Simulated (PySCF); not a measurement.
# C2HBFO4: results and run times by method

C2HBFO4 (SMILES O=C1O[BH-](F)OC1=O) has 9 atoms, and is taken here with a charge of −1 and with spin multiplicity 1. An NMR calculation at the PBE0/pcSseg-1 level (141 basis functions) needed 11 s in PySCF, on 1 thread of an AMD EPYC 7R43 (Zen 3).

Neighbour distances include: C–O 1.21 to 1.30 Å, B–F 1.39 Å, B–O 1.51 Å, C–C 1.55 Å. NMR calculations, computed with PySCF 2.14.0 (with in-house routines). Settings: density fitting. Each run used 1 thread of an AMD EPYC 7R43 (Zen 3).
- PBE0 (pcSseg-1, 141 functions; also field gradients): 11 s; mean C shielding 18.7 ppm, mean H shielding 28.24 ppm, HOMO–LUMO gap 6.30 eV
- X3LYP (STO-3G, 41 functions): 2.6 s; mean C shielding 117.7 ppm, mean H shielding 31.22 ppm, HOMO–LUMO gap 5.41 eV

No ratio is drawn from the two times, since the runs differ in settings.

Times are wall-clock times, each measured once on a host shared with other jobs, which makes it rough. The results hold for the settings shown, and need not be converged.
